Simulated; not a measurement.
What HF and r²SCAN cost for BSi2HCl

BSi2HCl (SMILES [SiH][B][Si]Cl) has 5 atoms, and is taken here as neutral and with spin multiplicity 2. A run at the r²SCAN-D4/def2-SVP level (73 basis functions) needed 5.7 s, on 1 thread of an Intel Xeon Platinum 8259CL (Cascade Lake).

Neighbour distances: Si–Cl 2.10 Å, B–Si 1.79 to 1.83 Å, Si–H 1.47 Å. Single points, run with an electronic-structure code. Settings: unrestricted. Each run used 1 thread of an Intel Xeon Platinum 8259CL (Cascade Lake).

Method     Basis                    Energy (hartree)  Wall time  Notes
r²SCAN-D4  def2-SVP (73 functions)  −1064.06183       5.7 s      no search from other starts
HF         STO-3G (33 functions)    −1050.54514       3.9 s

No cost ratio is given, since the runs differ in settings. ⟨S²⟩ of the unrestricted determinant reaches 1.77, against 0.75 for a pure spin state.

The r²SCAN-D4/def2-SVP run was launched with:
    dft run input.yaml --threads 1 --pin off --max-ram 2610MiB --events-out events.jsonl --progress --plain --runs-dir runs

Times are wall-clock times, each measured once on a shared host, where other jobs can slow it. The times of the program are those of a development build of December 2026. Unless noted, its times include a search for a lower state from other starts. The results hold for the settings shown, and need not be converged.
